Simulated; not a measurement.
# YRu2Pb2 at 2 levels of theory: results, times and hardware

The system is a crystal of composition YRu2Pb2. A relaxation of cell and atoms at the r²SCAN level (5 atoms, 12×12×12 k mesh) needed 5.4 min, on 1 thread of an Arm Neoverse V2. Every run below took under ten minutes.

Starting cell: 5 atoms, space group I4/mmm, edges of 6.320 Å, angles of 137.6°, 137.6° and 61.6°, 22.73 Å³ per atom. Relaxation of cell and atoms, computed with an electronic-structure code. Settings: plane waves to 500 eV with PAW; a 12×12×12 k mesh; no spin polarisation. r²SCAN took 5.4 min on 1 thread of an Arm Neoverse V2. Result: relaxed volume 22.72 Å³/atom, no gap.

Starting cell: 5 atoms, space group I4/mmm, edges of 5.955 Å, angles of 136.5°, 136.5° and 63.2°, 19.76 Å³ per atom. Relaxation of cell and atoms, run with an electronic-structure code. Settings: plane waves to 420 eV with PAW; a 6×6×6 k mesh; no spin polarisation. PBEsol took 43 s on 1 thread of an Intel Xeon Platinum 8488C (Sapphire Rapids). Result: relaxed volume 22.23 Å³/atom, no gap.

The r²SCAN run was launched with `dft run input.yaml --threads 1 --pin off --max-ram 2560MiB --backend cpu --events-out ev --progress --plain --runs-dir out`.

Each time is the wall time of a single run on a host shared with other jobs, which makes it rough. The program was a development build of December 2026, and later builds may differ in speed. The results hold for the settings shown, and need not be converged.
